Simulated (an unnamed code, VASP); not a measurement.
# TlF at 9 levels of theory: results, times and hardware

The system is a crystal of composition TlF. A run at the G₀W₀@PBE level (4 atoms, 4×4×2 k mesh) needed 11 min in the unnamed code, on 2 threads of an Arm Neoverse V1.

Cell: 4 atoms, space group P4/nmm, edges of 3.642, 3.642 and 6.124 Å, angles of 90°, 20.31 Å³ per atom. Single points, computed with the unnamed code. Settings: no spin polarisation.

| Method | Basis | k mesh | Gap (eV) | Pressure (GPa) | Largest force (eV/Å) | Wall time | Hardware | Notes |
| --- | --- | --- | --- | --- | --- | --- | --- | --- |
| PBE | PAW, 420 eV | 8×8×4 | 2.89 | 4.0 | 0.206 | 4.7 s | 2 threads, Arm Neoverse V1 | also forces, stress and bands on a path |
| r²SCAN | PAW, 500 eV | 6×6×4 | 3.46 | 1.3 | 0.012 | 2.5 s | 4 threads, Arm Neoverse V2 | also forces and stress |
| HF | PAW, 420 eV | 6×6×4 | 9.43 | 7.0 | 0.223 | 2.8 min | 2 threads, Arm Neoverse V1 | also forces, stress and bands on a path |
| HSE06 | PAW, 420 eV | 6×6×4 | 3.93 | 2.8 | 0.032 | 2.2 min | 2 threads, Arm Neoverse V1 | also forces, stress and bands on a path |
| PBE0 | PAW, 420 eV | 6×6×4 | 4.61 | 2.6 | 0.026 | 2.2 min | 2 threads, Arm Neoverse V1 | also forces, stress and bands on a path |
| G₀W₀@HSE06 | PAW, 420 eV | 4×4×2 | 4.95 | – | – | 57 s | 1 × NVIDIA H100 + 2 threads, AMD EPYC 7R13 (Zen 3) | 445 empty bands; screening to 180 eV; contour deformation |
| G₀W₀@PBE | PAW, 420 eV | 4×4×2 | 4.44 | – | – | 11 min | 2 threads, Arm Neoverse V1 | 601 empty bands; screening to 220 eV; contour deformation |
| G₀W₀@r²SCAN | PAW, 500 eV | 6×6×4 | 4.57 | – | – | 3.3 min | 2 threads, Intel Xeon Platinum 8259CL (Cascade Lake) | 131 empty bands; screening to 80 eV; contour deformation |

At the same numerical settings on the same kind of machine, PBE0 took about 0.79 times as long as HF. A ratio under one can come from fewer iterations or a quieter host. No ratio to HF is drawn for G₀W₀@HSE06, G₀W₀@PBE or G₀W₀@r²SCAN, since the runs differ in hardware or settings. The 4.95 eV of G₀W₀@HSE06 is a quasiparticle gap; its starting point has 3.88 eV.

Starting cell: 4 atoms, space group P4/nmm, edges of 3.783, 3.783 and 6.124 Å, angles of 90°, 21.91 Å³ per atom. Relaxations at fixed volume, computed with the unnamed code. Settings: a 6×6×4 k mesh; no spin polarisation. Hardware for each run: 4 threads of an Arm Neoverse V1.

| Method | Basis | Gap (eV) | Wall time |
| --- | --- | --- | --- |
| RPBE | PAW, 420 eV | 3.20 | 7.2 s |
| r²SCAN | PAW, 500 eV | 3.51 | 16 s |

No cost ratio is given, since the runs differ in settings.

Another cell: 4 atoms, space group P4/nmm, edges of 3.783, 3.783 and 6.123 Å, angles of 90°, 21.91 Å³ per atom. Single points with forces and stress, run with VASP 6.6.1. Settings: no spin polarisation.

| Method | Basis | k mesh | Gap (eV) | Pressure (GPa) | Largest force (eV/Å) | Hardware | Notes |
| --- | --- | --- | --- | --- | --- | --- | --- |
| PBE | PAW (F, Tl_d), 520 eV | 8×8×5 | 3.17 | 1.5 | 0.134 | 1 MPI rank, Intel Xeon Platinum 8488C (Sapphire Rapids) |  |
| r²SCAN | PAW (F, Tl_d), 580 eV | 9×9×6 | 3.32 | −0.8 | 0.030 | 1 MPI rank, Intel Xeon Platinum 8488C (Sapphire Rapids) | also field gradients |
| PBE0 | PAW (F, Tl_d), 520 eV | 5×5×3 | 4.82 | 0.4 | 0.016 | 4 MPI ranks, AMD EPYC 7R13 (Zen 3) |  |

The G₀W₀@PBE run was launched with `dft run input.yaml --threads 2 --pin off --max-ram 2211MiB --backend cpu --events-out ev --progress --plain --runs-dir out`.

Each time is the wall time of a single run on a host shared with other jobs, which makes it rough. Other jobs may have used the GPU too. The unnamed code was a development build of December 2026, and later builds may differ in speed. Gaps are read on the k mesh, which can miss the band edges. The results hold for the settings shown, and need not be converged.
